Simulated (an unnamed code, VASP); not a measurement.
# What r²SCAN cost for Mg3SnTe4

The system is a crystal of composition Mg3SnTe4. A relaxation of cell and atoms at the r²SCAN+rVV10 level (8 atoms, 6×4×4 k mesh) took 1.8 h in VASP, with 1 MPI rank on an Intel Xeon (Emerald Rapids).

Starting cell: 8 atoms, space group Pmmm, edges of 4.246, 6.066 and 8.494 Å, angles of 90°, 27.34 Å³ per atom. Relaxation of cell and atoms, computed with VASP 6.6.1. Settings: plane waves to 660 eV with PAW (Mg, Sn_d, Te); a 6×4×4 k mesh; no spin polarisation. r²SCAN+rVV10 took 1.8 h with 1 MPI rank on an Intel Xeon (Emerald Rapids). Result: relaxed volume 27.74 Å³/atom, no gap.

The time of r²SCAN+rVV10 includes a first relaxation with PBE, which took 23 min.

Starting cell: 8 atoms, space group P1, edges of 4.272, 6.131 and 8.434 Å, angles of 89.5°, 90.6° and 90.2°, 27.61 Å³ per atom. Relaxation of cell and atoms, computed with the unnamed code. Further output: fields on a grid. Settings: plane waves to 420 eV with PAW; a 4×4×2 k mesh; no spin polarisation. PBEsol result: relaxed volume 27.37 Å³/atom, no gap.

Each step of the r²SCAN+rVV10 run was launched with `mpirun -np 1 vasp_std > vasp.out`.

Each time is the wall time of a single run on a shared host, where other jobs can slow it. The unnamed code was a development build of December 2026. Results belong to these settings; their convergence is not shown here.
